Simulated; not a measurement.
# The cost of calculations on Cu16C2O2

The system is a slab of composition Cu16C2O2. A run at the r²SCAN level (20 atoms, 6×6×1 k mesh) needed 28 s, on one NVIDIA H100 GPU and 2 threads of an AMD EPYC 7R13 (Zen 3).

Cell: 20 atoms, edges of 5.105, 5.105 and 21.915 Å, angles of 90°. Single points with forces, computed with an electronic-structure code. Settings: a 6×6×1 k mesh; no spin polarisation. Each one ran with one NVIDIA H100 GPU and 2 threads of an AMD EPYC 7R13 (Zen 3).
- PBE (plane waves to 420 eV with PAW): 38 s; no gap, largest force 0.406 eV/Å
- revPBE-D3(BJ) (plane waves to 420 eV with PAW): 33 s; no gap, largest force 0.312 eV/Å
- r²SCAN (plane waves to 500 eV with PAW): 28 s; no gap, largest force 0.942 eV/Å

No ratio to PBE is drawn for r²SCAN, since the runs differ in settings.

Times are wall-clock times, each measured once on a shared host, where other jobs can slow it. Other jobs may have used the GPU too. The program was a development build of December 2026, and later builds may differ in speed. The results hold for the settings shown, and need not be converged.
